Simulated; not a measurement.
# How long does MP2 take for C15H15Br3N3V?

C15H15Br3N3V has 37 atoms, and is taken here as neutral and with spin multiplicity 1. A run at the MP2/def2-SVP level (454 basis functions) needed 27 s, on one NVIDIA H100 GPU and 2 threads of an AMD EPYC 7R13 (Zen 3), building on an earlier run.

Neighbour distances include: V–Br 2.39 to 2.48 Å, V–N 2.12 to 2.21 Å, C–N 1.35 to 1.37 Å, C–C 1.39 to 1.40 Å. Single points, run with an electronic-structure code. Settings: no search from other starts. Each one ran with one NVIDIA H100 GPU and 2 threads of an AMD EPYC 7R13 (Zen 3).

| Method | Basis | Energy (hartree) | Correlation energy (hartree) | HOMO–LUMO gap (eV) | Wall time | Notes |
| --- | --- | --- | --- | --- | --- | --- |
| BLYP-D4 | def2-TZVP (837 functions) | −9411.75523 | – | – | 14 s | density fitting; started from an earlier run |
| PBE-D4 | def2-TZVP (837 functions) | −9409.55195 | – | – | 15 s | density fitting; started from an earlier run |
| r²SCAN-D4 | def2-TZVP (837 functions) | −9411.33502 | – | 0.02 | 16 s | density fitting; started from an earlier run |
| HF | STO-3G (177 functions) | −9298.32415 | – | 8.70 | 7.0 s |  |
| PBE0-D4 | def2-TZVP (837 functions) | −9409.84455 | – | 2.35 | 17 s | density fitting; started from an earlier run |
| r²SCAN0-D4 | def2-TZVP (837 functions) | −9411.17862 | – | 2.65 | 18 s | density fitting; started from an earlier run |
| MP2 | def2-SVP (454 functions) | −9402.22654 | −3.47451 | – | 27 s | 50 frozen orbitals; started from an earlier run |

No ratio to PBE-D4/def2-TZVP is drawn for the higher levels, because of different settings or a start from an earlier run.

The MP2/def2-SVP run was launched with `dft run in.yaml --threads 2 --pin off --events-out ev --progress --plain --max-ram 32768MiB --backend cuda --devices 0, --max-vram 18GiB`.

Each time is the wall time of a single run on a host shared with other jobs, which makes it rough. Other jobs may have used the GPU too. The program was a development build of December 2026, and later builds may differ in speed. Results belong to these settings; their convergence is not shown here.
